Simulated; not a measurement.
# How long does HSE06 take for LiTaO3?

The system is a crystal of composition LiTaO3. A run at the HSE06 level (10 atoms, 4×4×4 k mesh) needed 21 s, on 8 threads of an Intel Xeon 6975P-C (Granite Rapids).

Cell: 10 atoms, space group Cmcm, edges of 5.000, 5.000 and 5.624 Å, angles of 90°, 90° and 97.5°, 13.94 Å³ per atom. Single points with forces and stress, computed with an electronic-structure code. Settings: plane waves to 420 eV with PAW (an earlier set); a 4×4×4 k mesh; no spin polarisation.
- PBEsol: 3.8 s on 4 threads of an Intel Xeon at 2.6 GHz (Ice Lake); gap 3.75 eV, pressure 0.0 GPa, largest force 0.002 eV/Å
- HSE06: 21 s on 8 threads of an Intel Xeon 6975P-C (Granite Rapids); gap 5.39 eV, pressure −0.5 GPa, largest force 0.472 eV/Å

No cost ratio is given, since the runs differ in hardware and settings. From PBEsol to HSE06 the gap goes from 3.75 to 5.39 eV.

The HSE06 run was launched with `dft run input.yaml --threads 8 --pin off --max-ram 22528MiB --backend cpu --events-out ev --progress --plain --runs-dir out`.

Times are wall-clock times, each measured once on a host shared with other jobs, which makes it rough. The program was a development build of December 2026, and later builds may differ in speed. Gaps are read on the k mesh, which can miss the band edges. Results belong to these settings; their convergence is not shown here.
